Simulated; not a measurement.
The cost of calculations on BGeNH6Se

BGeNH6Se (SMILES B[Se][GeH2][NH2]) has 10 atoms, and is taken here as neutral and with spin multiplicity 1. A run at the CCSD(T)/def2-TZVPP level (242 basis functions) took 3.9 min, on 4 threads of an AMD EPYC 7B13 (Zen 3). Every run below took under five minutes.

Neighbour distances include: Ge–Se 2.40 Å, B–Se 1.90 Å, Ge–N 1.83 Å, Ge–H 1.53 Å. Single points, run with an electronic-structure code. Hardware for each run: 4 threads of an AMD EPYC 7B13 (Zen 3).

Method      Basis                       Energy (hartree)  Correlation energy (hartree)  HOMO–LUMO gap (eV)  Dipole (D)  Wall time  Notes
LDA         def2-TZVPP (242 functions)  −4554.48494       –                             3.90                –           1.6 s
BLYP-D4     def2-TZVPP (242 functions)  −4561.90885       –                             4.00                –           2.3 s
B97M-V      def2-TZVPP (242 functions)  −4561.01916       –                             4.59                –           11 s
r²SCAN-D4   def2-TZVPP (242 functions)  −4561.77560       –                             4.54                1.18        5.5 s      also forces
HSE06-D4    def2-TZVPP (242 functions)  −4561.19840       –                             5.35                –           4.9 s
PBE0-D4     def2-TZVPP (242 functions)  −4561.20033       –                             6.12                –           5.5 s
r²SCANh-D4  def2-TZVPP (242 functions)  −4561.76145       –                             5.32                –           7.0 s
B2PLYP      def2-TZVPP (242 functions)  −4561.02208       –                             –                   –           8.5 s      20 frozen orbitals
MP2         def2-QZVPP (472 functions)  −4559.45298       −1.44246                      –                   –           35 s       20 frozen orbitals
RPA@PBE     def2-TZVPP (242 functions)  −4559.22082       −1.37336                      –                   –           9.0 s      20 frozen orbitals
CCSD(T)     def2-TZVPP (242 functions)  −4558.83576       −0.91817                      –                   –           3.9 min    20 frozen orbitals

On like hardware and at like settings, B2PLYP/def2-TZVPP took about 5.3 times as long as LDA/def2-TZVPP, RPA@PBE/def2-TZVPP about 5.6 times and CCSD(T)/def2-TZVPP about 140 times. No ratio to LDA/def2-TZVPP is drawn for r²SCAN-D4/def2-TZVPP or MP2/def2-QZVPP, since the runs differ in settings.

The CCSD(T)/def2-TZVPP run was launched with:
    dft run in.yaml --threads 4 --pin off --events-out ev --progress --plain --max-ram 10444MiB

Each time is the wall time of a single run on a host shared with other jobs, which makes it rough. The times of the program are those of a development build of December 2026. Unless noted, its times include a search for a lower state from other starts. Results belong to these settings; their convergence is not shown here.
